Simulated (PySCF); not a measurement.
# C7H4BrO2 at 2 levels of theory: results, times and hardware

C7H4BrO2 (SMILES O=C([O-])c1ccc(Br)cc1) has 14 atoms, and is taken here with a charge of −1 and with spin multiplicity 1. A TDDFT calculation at the B3LYP/def2-SVPD level (259 basis functions) finished in 2.6 min in PySCF, on 1 thread of an Intel Xeon at 2.5 GHz. Every run below took under five minutes.

Neighbour distances: C–Br 1.91 Å, C–O 1.24 Å, C–C 1.39 to 1.55 Å, C–H 1.09 Å. TDDFT calculation with polarisability, computed with PySCF 2.14.0 (with in-house routines). Settings: def2-SVPD (259 functions); density fitting; continuum solvent, dimethylsulfoxide. B3LYP (6 singlets) took 2.6 min on 1 thread of an Intel Xeon at 2.5 GHz. Result: lowest singlet excitation 4.59 eV, HOMO–LUMO gap 5.66 eV.

The geometry is the same as above. NMR calculation, computed with PySCF 2.14.0 (with in-house routines). Settings: pcSseg-1 (214 functions); density fitting; continuum solvent, dimethylsulfoxide. PBE0 took 1.9 min on 1 thread of an Intel Xeon at 2.5 GHz. Result: mean C shielding 41.4 ppm, mean H shielding 23.28 ppm, HOMO–LUMO gap 5.92 eV.

Each time is the wall time of a single run on a shared host, where other jobs can slow it. Results belong to these settings; their convergence is not shown here.
